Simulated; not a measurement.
Timings for C2H9BOSi: BLYP, CCSD(T) and more

C2H9BOSi (SMILES CB[SiH2]OC) has 14 atoms, and is taken here as neutral and with spin multiplicity 1. A run at the CCSD(T)/def2-TZVPP level (292 basis functions) finished in 5.4 min, on 4 threads of an Arm Neoverse V1. Every run below took under ten minutes.

Neighbour distances include: Si–O 1.65 Å, B–Si 2.01 Å, C–O 1.41 Å, B–C 1.55 Å. Single points, computed with an electronic-structure code. Hardware for each run: 4 threads of an Arm Neoverse V1.

Method     Basis                       Energy (hartree)  Correlation energy (hartree)  HOMO–LUMO gap (eV)  Dipole (D)  Wall time  Notes
BLYP-D4    def2-TZVPP (292 functions)  −471.21235        –                             3.30                –           3.0 s
revPBE-D4  def2-TZVPP (292 functions)  −471.18274        –                             3.26                –           2.7 s
B97M-V     def2-TZVPP (292 functions)  −471.19454        –                             3.81                –           13 s
r²SCAN-D4  def2-TZVPP (292 functions)  −471.14326        –                             3.79                1.80        6.5 s      also forces
HSE06-D4   def2-TZVPP (292 functions)  −470.92272        –                             4.72                –           4.4 s
LC-ωPBE    def2-TZVPP (292 functions)  −471.07283        –                             10.50               –           3.7 s
PBE0-D4    def2-TZVPP (292 functions)  −470.94078        –                             5.51                –           4.1 s
B2PLYP     def2-TZVPP (292 functions)  −470.99911        –                             –                   –           8.0 s      9 frozen orbitals
MP2        def2-QZVPP (568 functions)  −470.43558        −0.86862                      –                   –           37 s       9 frozen orbitals
RPA@PBE    def2-TZVPP (292 functions)  −470.89470        −1.40491                      –                   –           9.0 s      9 frozen orbitals
CCSD(T)    def2-TZVPP (292 functions)  −470.45179        −0.90283                      –                   –           5.4 min    9 frozen orbitals

On like hardware and at like settings, B2PLYP/def2-TZVPP took about 2.7 times as long as BLYP-D4/def2-TZVPP, RPA@PBE/def2-TZVPP about 3.0 times and CCSD(T)/def2-TZVPP about 110 times. No ratio to BLYP-D4/def2-TZVPP is drawn for r²SCAN-D4/def2-TZVPP or MP2/def2-QZVPP, since the runs differ in settings.

The CCSD(T)/def2-TZVPP run was launched with:
    dft run in.yaml --threads 4 --pin off --events-out ev --progress --plain --max-ram 10444MiB

Each time is the wall time of a single run on a host shared with other jobs, which makes it rough. The program was a development build of December 2026, and later builds may differ in speed. Unless noted, its times include a search for a lower state from other starts. The results hold for the settings shown, and need not be converged.
